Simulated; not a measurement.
TiZn34O36 at 3 levels of theory: results, times and hardware

The system is a supercell of composition TiZn34O36. A run at the HSE06 level (71 atoms, 1×1×1 k mesh) needed 86 s, on 8 threads of an Intel Xeon 6975P-C (Granite Rapids). Every run below took under five minutes.

Cell: 71 atoms, edges of 9.840, 9.840 and 10.588 Å, angles of 90°, 90° and 120°, 12.50 Å³ per atom. Single points with forces, computed with an electronic-structure code. Settings: no spin polarisation. Each run used 8 threads of an Intel Xeon 6975P-C (Granite Rapids).

Method  Basis                         k mesh         Gap (eV)  Largest force (eV/Å)  Wall time
PBE     PAW (an earlier set), 420 eV  1×1×1 shifted  2.13      0.151                 12 s
r²SCAN  PAW (an earlier set), 500 eV  1×1×1          1.18      0.227                 7.8 s
HSE06   PAW (an earlier set), 420 eV  1×1×1          2.46      0.646                 86 s

No ratio to PBE is drawn for r²SCAN or HSE06, since the runs differ in settings.

The HSE06 run was launched with:
    dft run input.yaml --threads 8 --pin off --max-ram 19783MiB --backend cpu --events-out ev --progress --plain --runs-dir out

Times are wall-clock times, each measured once on a host shared with other jobs, which makes it rough. The times of the program are those of a development build of December 2026. Gaps lie between the cell's highest filled and lowest empty level on the k mesh. The 1×1×1 mesh is coarse, and a denser one would cost more. The results hold for the settings shown, and need not be converged.
